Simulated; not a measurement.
# The cost of calculations on MgF2

The system is a crystal of composition MgF2. A run at the HSE06 level (6 atoms, 4×4×4 k mesh) finished in 64 s, on 4 threads of an Intel Xeon Platinum 8488C (Sapphire Rapids). Every run below took under five minutes.

Cell: 6 atoms, space group Imma, edges of 5.774 Å, angles of 141°, 113.5° and 79.9°, 18.03 Å³ per atom. Single points with forces, stress and bands on a path, computed with an electronic-structure code. Settings: no spin polarisation. Hardware for each run: 4 threads of an Intel Xeon Platinum 8488C (Sapphire Rapids).

| Method | Basis | k mesh | Gap (eV) | Pressure (GPa) | Largest force (eV/Å) | Wall time | Notes |
| --- | --- | --- | --- | --- | --- | --- | --- |
| PBE | PAW, 420 eV | 8×8×8 | 6.51 | 2.3 | 0.079 | 4.7 s | also fields on a grid |
| r²SCAN | PAW, 500 eV | 8×8×8 | 7.34 | 0.0 | 0.002 | 7.3 s |  |
| HSE06 | PAW, 420 eV | 4×4×4 | 8.61 | 0.4 | 0.039 | 64 s |  |
| PBE0 | PAW, 420 eV | 4×4×4 | 9.38 | 0.4 | 0.039 | 71 s | also fields on a grid |

No ratio to PBE is drawn for r²SCAN, HSE06 or PBE0, since the runs differ in settings.

Starting cell: 6 atoms, space group Imma, edges of 5.754 Å, angles of 140.2°, 110° and 83.6°, 18.47 Å³ per atom. Relaxations of cell and atoms, computed with an electronic-structure code. Further output: fields on a grid. Settings: an 8×8×8 k mesh; no spin polarisation.

| Method | Basis | Relaxed volume (Å³/atom) | Gap (eV) | Wall time | Hardware |
| --- | --- | --- | --- | --- | --- |
| PBE | PAW (an earlier set), 420 eV | 18.80 | 6.41 | 25 s | 4 threads, Intel Xeon 6975P-C (Granite Rapids) |
| r²SCAN | PAW (an earlier set), 500 eV | 18.09 | 7.33 | 74 s | 4 threads, Intel Xeon Platinum 8488C (Sapphire Rapids) |

No ratio is drawn from the two times, since the runs differ in hardware and settings.

The HSE06 run was launched with `dft run input.yaml --threads 4 --pin off --max-ram 6451MiB --backend cpu --events-out ev --progress --plain --runs-dir out`.

Each time is the wall time of a single run on a host shared with other jobs, which makes it rough. The times of the program are those of a development build of December 2026. Gaps are read on the k mesh, which can miss the band edges. Results belong to these settings; their convergence is not shown here.
